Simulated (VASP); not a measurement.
# The cost of calculations on Ba

The system is a crystal of composition Ba. A run at the r²SCAN level (2 atoms, 6×6×6 k mesh) needed 6.5 min in VASP, with 1 MPI rank on an Intel Xeon Platinum 8375C (Ice Lake). Every run below took under ten minutes.

Cell: 2 atoms, space group I4_1/amd, edges of 5.972 Å, angles of 97.4°, 97.4° and 137.8°, 66.72 Å³ per atom. Single points with forces and stress, run with VASP 6.6.1. Settings: a 6×6×6 k mesh; no spin polarisation.

| Method | Basis | Gap (eV) | Pressure (GPa) | Wall time | Hardware | Notes |
| --- | --- | --- | --- | --- | --- | --- |
| PBEsol | PAW (Ba_sv), 500 eV | none | −1.2 | 51 s | 1 MPI rank, AMD EPYC (Zen 5) |  |
| r²SCAN | PAW (Ba_sv), 520 eV | none | −0.7 | 6.5 min | 1 MPI rank, Intel Xeon Platinum 8375C (Ice Lake) | also fields on a grid |

No ratio is drawn from the two times, since the runs differ in hardware and settings. The time of r²SCAN includes a first step with PBE, which took 44 s.

Each step of the r²SCAN run was launched with `mpirun -np 1 vasp_std > vasp.out`.

Each time is the wall time of a single run on a host shared with other jobs, which makes it rough. Results belong to these settings; their convergence is not shown here.
